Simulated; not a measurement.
# Timings for C4H9PS: r²SCAN, CCSD(T) and more

C4H9PS (SMILES C=C(C)[PH](C)=S) has 15 atoms, and is taken here as neutral and with spin multiplicity 1. A run at the CCSD(T)/def2-SVP level (137 basis functions) took 19 s, on 4 threads of an Arm Neoverse V2. Every run below took under a minute.

Neighbour distances include: P–S 1.96 Å, C–P 1.84 to 1.85 Å, C–C 1.35 to 1.51 Å, P–H 1.44 Å. Single points, computed with an electronic-structure code. Each one ran with 4 threads of an Arm Neoverse V2.

| Method | Basis | Energy (hartree) | Correlation energy (hartree) | Wall time | Notes |
| --- | --- | --- | --- | --- | --- |
| MP2 | def2-TZVPP (334 functions) | −896.08164 | −1.01239 | 11 s | 14 frozen orbitals |
| CCSD(T) | def2-SVP (137 functions) | −895.54219 | −0.91186 | 19 s | 14 frozen orbitals |

No cost ratio is given, since the runs differ in settings.

Another geometry was used too. Neighbour distances include: P–S 1.93 Å, C–P 1.82 to 1.83 Å, C–C 1.32 to 1.49 Å, P–H 1.40 Å. Single point, run with an electronic-structure code. Settings: def2-SVP (137 functions); no search from other starts. r²SCAN-D4 took 1.8 s on 4 threads of an Arm Neoverse V2. Result: energy −896.89110 hartree.

The CCSD(T)/def2-SVP run was launched with `dft run input.yaml --threads 4 --pin off --max-ram 7830MiB --events-out events.jsonl --progress --plain --runs-dir runs`.

Times are wall-clock times, each measured once on a shared host, where other jobs can slow it. The times of the program are those of a development build of December 2026. Unless noted, its times include a search for a lower state from other starts. The results hold for the settings shown, and need not be converged.
